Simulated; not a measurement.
# Timings for CH3BMgS: PBE, CCSD(T) and more

CH3BMgS has 7 atoms, and is taken here as neutral and with spin multiplicity 1. A run at the CCSD(T)/def2-TZVPP level (178 basis functions) took 54 s, on 2 threads of an Arm Neoverse V1. Every run below took under a minute.

Neighbour distances: B–S 1.61 Å, B–C 1.52 Å, C–H 1.09 Å. No bond of normal length joins CH3BS and Mg, which come within 3.53 Å. Single points, computed with an electronic-structure code. Settings: def2-TZVPP (178 functions). Each run used 2 threads of an Arm Neoverse V1.

| Method | Energy (hartree) | Correlation energy (hartree) | HOMO–LUMO gap (eV) | Wall time | Notes |
| --- | --- | --- | --- | --- | --- |
| PBE-D4 | −662.70475 | – | – | 2.2 s |  |
| r²SCAN-D4 | −662.98980 | – | – | 4.6 s |  |
| B3LYP-D4 | −663.15149 | – | – | 2.6 s |  |
| PBE0-D4 | −662.76504 | – | 4.33 | 2.7 s |  |
| ωB97M-V | −663.02780 | – | – | 9.0 s |  |
| CCSD(T) | −662.20205 | −0.69513 | – | 54 s | 8 frozen orbitals |

With matching settings and hardware, r²SCAN-D4 took about 2.1 times as long as PBE-D4, ωB97M-V about 4.2 times and CCSD(T) about 25 times.

The CCSD(T) run was launched with `dft run in.yaml --threads 2 --pin off --events-out ev --progress --plain --max-ram 4352MiB`.

Each time is the wall time of a single run on a host shared with other jobs, which makes it rough. The times of the program are those of a development build of December 2026. Unless noted, its times include a search for a lower state from other starts. Results belong to these settings; their convergence is not shown here.
